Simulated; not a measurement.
# The cost of calculations on C11H20O3Ti

C11H20O3Ti has 35 atoms, and is taken here as neutral and with spin multiplicity 3, which need not be its ground state. A run at the PBE0-D4/def2-TZVP level (599 basis functions) needed 22 s, on one NVIDIA H100 GPU and 2 threads of an AMD EPYC 7R13 (Zen 3).

Neighbour distances include: Ti–O 1.80 to 1.83 Å, Ti–C 2.39 to 2.90 Å, C–O 1.40 to 1.41 Å, C–C 1.42 to 1.53 Å. Single points, computed with an electronic-structure code. Settings: def2-TZVP (599 functions); unrestricted; no search from other starts; density fitting. Hardware for each run: one NVIDIA H100 GPU and 2 threads of an AMD EPYC 7R13 (Zen 3).

| Method | Energy (hartree) | Wall time | Notes |
| --- | --- | --- | --- |
| PBE-D4 | −1505.62707 | 21 s | started from an earlier run |
| r²SCAN-D4 | −1506.24991 | 17 s | started from an earlier run |
| PBE0-D4 | −1505.67927 | 22 s |  |

No ratio to PBE-D4 is drawn for r²SCAN-D4 or PBE0-D4, because of different settings or a start from an earlier run. A busy host probably lengthened the run of PBE-D4.

The PBE0-D4 run was launched with `dft run in.yaml --threads 2 --pin off --events-out ev --progress --plain --max-ram 32768MiB --backend cuda --devices 0, --max-vram 18GiB`.

Times are wall-clock times, each measured once on a host shared with other jobs, which makes it rough. Other jobs may have used the GPU too. The times of the program are those of a development build of December 2026. Results belong to these settings; their convergence is not shown here.
